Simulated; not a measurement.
# How long does CCSD(T) take for CH2ClMg?

CH2ClMg has 5 atoms, and is taken here with a charge of −1 and with spin multiplicity 1. A run at the CCSD(T)/def2-TZVPPD level (157 basis functions) needed 44 s, on 2 threads of an Arm Neoverse V2. Every run below took under a minute.

Neighbour distances: Mg–Cl 2.23 Å, Mg–C 2.07 Å, C–H 1.11 Å. No bond of normal length joins CHClMg and H, which come within 19.86 Å. Single points, computed with an electronic-structure code. Settings: def2-TZVPPD (157 functions). Each run used 2 threads of an Arm Neoverse V2.

| Method | Energy (hartree) | Correlation energy (hartree) | HOMO–LUMO gap (eV) | Wall time | Notes |
| --- | --- | --- | --- | --- | --- |
| PBE-D4 | −699.12735 | – | – | 3.5 s |  |
| r²SCAN-D4 | −699.40160 | – | – | 6.0 s |  |
| B3LYP-D4 | −699.52432 | – | – | 5.5 s |  |
| PBE0-D4 | −699.15368 | – | 0.16 | 4.9 s |  |
| ωB97M-V | −699.37142 | – | – | 24 s |  |
| CCSD(T) | −698.58569 | −0.60896 | – | 44 s | 7 frozen orbitals |

At the same numerical settings on the same kind of machine, r²SCAN-D4 took about 1.7 times as long as PBE-D4, ωB97M-V about 6.8 times and CCSD(T) about 13 times.

The CCSD(T) run was launched with `dft run in.yaml --threads 2 --pin off --events-out ev --progress --plain --max-ram 4352MiB`.

Times are wall-clock times, each measured once on a shared host, where other jobs can slow it. The program was a development build of December 2026, and later builds may differ in speed. Unless noted, its times include a search for a lower state from other starts. The results hold for the settings shown, and need not be converged.
